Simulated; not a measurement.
# Pb6Te3Se3: results and run times by method

The system is an interface cell of composition Pb6Te3Se3. A run at the HSE06 level (12 atoms, 4×4×1 k mesh) finished in 83 s, on 7 threads of an Arm Neoverse V2. Every run below took under five minutes.

Cell: 12 atoms, edges of 4.554, 4.554 and 18.545 Å, angles of 90°. Single point with forces, populations and analysis of states, computed with an electronic-structure code. Settings: plane waves to 420 eV with PAW; a 4×4×1 k mesh; no spin polarisation. HSE06 took 83 s on 7 threads of an Arm Neoverse V2. Result: gap 1.33 eV, largest force 0.013 eV/Å.

Another structure of this composition, at the start: 12 atoms, edges of 4.554, 4.554 and 18.427 Å, angles of 90°. Relaxation of the atoms and part of the cell, computed with an electronic-structure code. Further output: populations. Settings: plane waves to 420 eV with PAW; a 6×6×1 k mesh; no spin polarisation. PBEsol took 41 s on 7 threads of an Arm Neoverse V2. Result: gap 0.83 eV.

The HSE06 run was launched with `dft run in.yaml --threads 7 --pin off --max-ram 13300MiB --runs-dir r --events-out ev --progress --plain`.

Each time is the wall time of a single run on a shared host, where other jobs can slow it. The program was a development build of December 2026, and later builds may differ in speed. Gaps lie between the cell's highest filled and lowest empty level on the k mesh. The results hold for the settings shown, and need not be converged.
